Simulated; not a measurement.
# BPH5F: results and run times by method

BPH5F has 8 atoms, and is taken here as neutral and with spin multiplicity 1. A geometry optimisation at the B3LYP/def2-SVP level (71 basis functions) finished in 15 s, on 1 thread of an Arm Neoverse V2. Every run below took under a minute.

Neighbour distances at the start: B–P 1.91 Å, P–H 1.42 Å, F–H 0.93 Å, B–H 1.20 Å. No bond of normal length joins BPH4 and HF, which come within 2.52 Å. Geometry optimisation, run with an electronic-structure code. Settings: def2-SVP (71 functions). B3LYP took 15 s on 1 thread of an Arm Neoverse V2. Result: energy −468.83840 hartree, dipole 1.98 D.

Neighbour distances at the start: B–P 1.90 Å, P–H 1.41 Å, F–H 0.93 Å, B–H 1.19 Å. No bond of normal length joins BPH4 and HF, which come within 2.52 Å. Geometry optimisation, computed with an electronic-structure code. Settings: 6-31G* (59 functions). r²SCAN-D4 took 28 s on 1 thread of an Arm Neoverse V1. Result: energy −468.89478 hartree, dipole 1.07 D.

The B3LYP/def2-SVP run was launched with `dft run input.yaml --threads 1 --pin off --max-ram 2048MiB --backend cpu --events-out ev --progress --plain --runs-dir out`.

Times are wall-clock times, each measured once on a host shared with other jobs, which makes it rough. The times of the program are those of a development build of December 2026. Unless noted, its times include a search for a lower state from other starts. The results hold for the settings shown, and need not be converged.
